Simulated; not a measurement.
# The cost of calculations on Pd2H3

Pd2H3 has 5 atoms, and is taken here as neutral and with spin multiplicity 2. A run at the CCSD(T)/def2-TZVP level (98 basis functions) took 25 s, on 4 threads of an Intel Xeon 6975P-C (Granite Rapids), building on an earlier run. Every run below took under a minute.

Neighbour distances: Pd–Pd 2.66 Å, Pd–H 1.55 to 1.95 Å. Single points, computed with an electronic-structure code. Settings: def2-TZVP (98 functions); unrestricted; no search from other starts; core potential; started from an earlier run. Hardware for each run: 4 threads of an Intel Xeon 6975P-C (Granite Rapids).

| Method | Energy (hartree) | Correlation energy (hartree) | Dipole (D) | Wall time | Notes |
| --- | --- | --- | --- | --- | --- |
| PBE-D4 | −257.62976 | – | 1.88 | 0.85 s | also forces |
| r²SCAN-D4 | −257.67304 | – | – | 1.6 s |  |
| HF | −255.74658 | – | – | 0.80 s |  |
| PBE0-D4 | −257.55348 | – | – | 1.3 s |  |
| r²SCAN0-D4 | −257.56371 | – | – | 1.8 s |  |
| CCSD(T) | −256.76303 | −1.01644 | – | 25 s | no frozen orbitals |

No ratio to PBE-D4 is drawn for the higher levels, since the runs differ in settings.

The CCSD(T) run was launched with `dft run in.yaml --threads 4 --pin off --events-out ev --progress --plain --max-ram 3916MiB`.

Each time is the wall time of a single run on a shared host, where other jobs can slow it. The times of the program are those of a development build of December 2026. Results belong to these settings; their convergence is not shown here.
